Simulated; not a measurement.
# C4H8BNSi: results and run times by method

C4H8BNSi (SMILES B[SiH]1C=CC=C1N) has 15 atoms, and is taken here as neutral and with spin multiplicity 1. A run at the r²SCAN-D4/def2-SVP level (142 basis functions) took 1.7 s, on 2 threads of an Intel Xeon 6975P-C (Granite Rapids). Every run below took under ten seconds.

Neighbour distances include: Si–C 1.89 to 1.92 Å, B–Si 1.95 Å, C–N 1.37 Å, C–C 1.34 to 1.44 Å. Single points, computed with an electronic-structure code. Hardware for each run: 2 threads of an Intel Xeon 6975P-C (Granite Rapids).

| Method | Basis | Energy (hartree) | HOMO–LUMO gap (eV) | Wall time | Notes |
| --- | --- | --- | --- | --- | --- |
| r²SCAN-D4 | def2-SVP (142 functions) | −525.82127 | 1.40 | 1.7 s | no search from other starts |
| HF | STO-3G (47 functions) | −517.90852 | – | 0.20 s |  |

No ratio is drawn from the two times, since the runs differ in settings.

The r²SCAN-D4/def2-SVP run was launched with `dft run input.yaml --threads 2 --pin off --max-ram 5220MiB --events-out events.jsonl --progress --plain --runs-dir runs`.

Times are wall-clock times, each measured once on a host shared with other jobs, which makes it rough. The times of the program are those of a development build of December 2026. Unless noted, its times include a search for a lower state from other starts. The results hold for the settings shown, and need not be converged.
